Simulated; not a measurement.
# What HF and r²SCAN cost for Al2H2Br2Cl2

Al2H2Br2Cl2 has 8 atoms, and is taken here as neutral and with spin multiplicity 1. A run at the r²SCAN-D4/def2-SVP level (146 basis functions) finished in 4.8 s, on 2 threads of an Arm Neoverse V2. Every run below took under ten seconds.

Neighbour distances: Al–Br 2.23 to 2.24 Å, Al–Cl 2.01 to 2.21 Å, Al–Al 2.78 Å, Al–H 1.53 to 1.88 Å. Single points, run with an electronic-structure code. Each run used 2 threads of an Arm Neoverse V2.
- r²SCAN-D4 (def2-SVP, 146 functions; no search from other starts): 4.8 s; energy −6553.88136 hartree, HOMO–LUMO gap 6.10 eV
- HF (STO-3G, 74 functions): 0.71 s; energy −6478.04094 hartree

No ratio is drawn from the two times, since the runs differ in settings.

The r²SCAN-D4/def2-SVP run was launched with `dft run input.yaml --threads 2 --pin off --max-ram 6090MiB --events-out events.jsonl --progress --plain --runs-dir runs`.

Times are wall-clock times, each measured once on a host shared with other jobs, which makes it rough. The program was a development build of December 2026, and later builds may differ in speed. Unless noted, its times include a search for a lower state from other starts. The results hold for the settings shown, and need not be converged.
